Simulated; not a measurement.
# What HF and r²SCAN cost for Si2H3S2

Si2H3S2 (SMILES S=[SiH][SiH2][S-]) has 7 atoms, and is taken here with a charge of −1 and with spin multiplicity 1. A run at the r²SCAN-D4/def2-SVPD level (126 basis functions) took 1.7 s, on 2 threads of an Intel Xeon Platinum 8488C (Sapphire Rapids).

Neighbour distances: Si–S 2.01 to 2.03 Å, Si–Si 2.30 Å, Si–H 1.47 to 1.49 Å. Single points, run with an electronic-structure code. Hardware for each run: 2 threads of an Intel Xeon Platinum 8488C (Sapphire Rapids).

| Method | Basis | Energy (hartree) | HOMO–LUMO gap (eV) | Wall time | Notes |
| --- | --- | --- | --- | --- | --- |
| r²SCAN-D4 | def2-SVPD (126 functions) | −1376.77586 | 1.80 | 1.7 s | no search from other starts |
| HF | STO-3G (39 functions) | −1359.13325 | – | 0.16 s |  |

No cost ratio is given, since the runs differ in settings.

The r²SCAN-D4/def2-SVPD run was launched with `dft run input.yaml --threads 2 --pin off --max-ram 4350MiB --events-out events.jsonl --progress --plain --runs-dir runs`.

Times are wall-clock times, each measured once on a host shared with other jobs, which makes it rough. The times of the program are those of a development build of December 2026. Unless noted, its times include a search for a lower state from other starts. The results hold for the settings shown, and need not be converged.
